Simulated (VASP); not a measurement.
# What PBEsol and r²SCAN cost for CoO

The system is a crystal of composition CoO. A relaxation of cell and atoms at the r²SCAN level (2 atoms, 6×6×6 k mesh) needed 24 min in VASP, with 1 MPI rank on an Intel Xeon Platinum 8488C (Sapphire Rapids).

Cell: 2 atoms, space group R-3m, edges of 3.036, 3.036 and 2.840 Å, angles of 90°, 57.7° and 120°, 8.92 Å³ per atom. Single points with forces, stress and populations, computed with VASP 6.6.1. Settings: plane waves to 520 eV with PAW (Co, O); a 12×12×15 k mesh; spin-polarised. Each run used 1 MPI rank on an Intel Xeon Platinum 8259CL (Cascade Lake).

| Method | Gap (eV) | Pressure (GPa) | Net moment (μB) | Wall time | Notes |
| --- | --- | --- | --- | --- | --- |
| PBEsol | none | 0.1 | 2.63 | 8.6 min |  |
| RPBE | none | 17.4 | 2.63 | 9.2 min | also fields on a grid |

No ratio is drawn from the two times, since the runs differ in settings.

Starting cell: 2 atoms, space group R-3m, edges of 4.296 Å, angles of 34.3°, 11.25 Å³ per atom. Relaxation of cell and atoms, computed with VASP 6.6.1. Further output: populations. Settings: plane waves to 600 eV with PAW (Co, O); a 6×6×6 k mesh; spin-polarised. r²SCAN took 24 min with 1 MPI rank on an Intel Xeon Platinum 8488C (Sapphire Rapids). Result: relaxed volume 9.37 Å³/atom, no gap, net moment 3.00 μB.

The time of r²SCAN includes a first step with PBE, which took 52 s. A busy host probably lengthened the run of r²SCAN.

Each step of the r²SCAN run was launched with `mpirun -np 1 vasp_std > vasp.out`.

Times are wall-clock times, each measured once on a shared host, where other jobs can slow it. The 6×6×6 mesh is coarse, and a denser one would cost more. The results hold for the settings shown, and need not be converged.
